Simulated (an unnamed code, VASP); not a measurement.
# Timings for HgCd3Se4: PBE, HSE06 and more

The system is a crystal of composition HgCd3Se4. A run at the HSE06 level (8 atoms, 4×4×4 k mesh) took 3.0 min in the unnamed code, on one NVIDIA H100 GPU and 2 threads of an AMD EPYC 7R13 (Zen 3).

Cell: 8 atoms, space group I-42m, edges of 7.528 Å, angles of 131.8°, 131.8° and 70.5°, 29.02 Å³ per atom. Single points with forces, stress and bands on a path, computed with the unnamed code. Settings: no spin polarisation.
- PBE (plane waves to 420 eV with PAW; 6×6×6 mesh): 57 s on 2 threads of an AMD EPYC 7R13 (Zen 3); gap 0.16 eV, pressure 1.5 GPa, largest force 0.013 eV/Å
- r²SCAN (plane waves to 500 eV with PAW; 6×6×6 mesh): 54 s on 2 threads of an AMD EPYC 7R13 (Zen 3); gap 0.59 eV, pressure 0.0 GPa, largest force 0.001 eV/Å
- HSE06 (plane waves to 420 eV with PAW; 4×4×4 mesh; also fields on a grid): 3.0 min on one NVIDIA H100 GPU and 2 threads of an AMD EPYC 7R13 (Zen 3); gap 1.04 eV, pressure 0.1 GPa, largest force 0.051 eV/Å
- PBE0 (plane waves to 420 eV with PAW; 4×4×4 mesh): 2.7 min on one NVIDIA H100 GPU and 2 threads of an AMD EPYC 7R13 (Zen 3); gap 1.62 eV, pressure 0.0 GPa, largest force 0.048 eV/Å

No ratio to PBE is drawn for r²SCAN, HSE06 or PBE0, since the runs differ in hardware or settings.

Starting cell: 8 atoms, space group I-42m, edges of 7.608 Å, angles of 131.8°, 131.8° and 70.5°, 29.96 Å³ per atom. Relaxation of cell and atoms, run with VASP 6.6.1. Settings: plane waves to 550 eV with PAW (Cd, Hg, Se); a 6×6×6 k mesh; no spin polarisation; r²SCAN. Result: relaxed volume 29.15 Å³/atom, gap 0.57 eV.

r²SCAN includes a first relaxation with PBE.

Each step of the r²SCAN (VASP) run was launched with `mpirun -np 1 vasp_std > vasp.out`.

Each time is the wall time of a single run on a shared host, where other jobs can slow it. Other jobs may have used the GPU too. The times of the unnamed code are those of a development build of December 2026. Gaps are read on the k mesh, which can miss the band edges. The results hold for the settings shown, and need not be converged.
